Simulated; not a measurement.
# AlSiHSeO: results and run times by method

AlSiHSeO (SMILES [O]1[Al]2[Se][SiH]12) has 5 atoms, and is taken here as neutral and with spin multiplicity 3, which need not be its ground state. A run at the CCSD(T)/def2-TZVP level (159 basis functions) needed 2.9 min, on 2 threads of an AMD EPYC 7R43 (Zen 3). Every run below took under five minutes.

Neighbour distances include: Si–Se 2.38 Å, Al–Se 2.43 Å, Al–Si 2.71 Å, Si–O 1.64 Å. Single points, run with an electronic-structure code. Settings: unrestricted. Hardware for each run: 2 threads of an AMD EPYC 7R43 (Zen 3).

| Method | Basis | Energy (hartree) | Wall time | Notes |
| --- | --- | --- | --- | --- |
| r²SCAN-D4 | def2-SVP (87 functions) | −3008.75833 | 3.3 s | no search from other starts |
| HF | STO-3G (42 functions) | −2972.63863 | 0.71 s |  |

No cost ratio is given, since the runs differ in settings.

Another geometry was used too. Neighbour distances include: Si–Se 2.35 Å, Al–Se 2.39 Å, Al–Si 2.67 Å, Si–O 1.68 Å. Single point, computed with an electronic-structure code. Settings: def2-TZVP (159 functions); unrestricted. CCSD(T) (20 frozen orbitals) took 2.9 min on 2 threads of an AMD EPYC 7R43 (Zen 3). Result: energy −3006.97386 hartree, correlation energy −0.68257 hartree.

The CCSD(T)/def2-TZVP run was launched with `dft run input.yaml --threads 2 --pin off --max-ram 4350MiB --events-out events.jsonl --progress --plain --runs-dir runs`.

Times are wall-clock times, each measured once on a shared host, where other jobs can slow it. The program was a development build of December 2026, and later builds may differ in speed. Unless noted, its times include a search for a lower state from other starts. The results hold for the settings shown, and need not be converged.
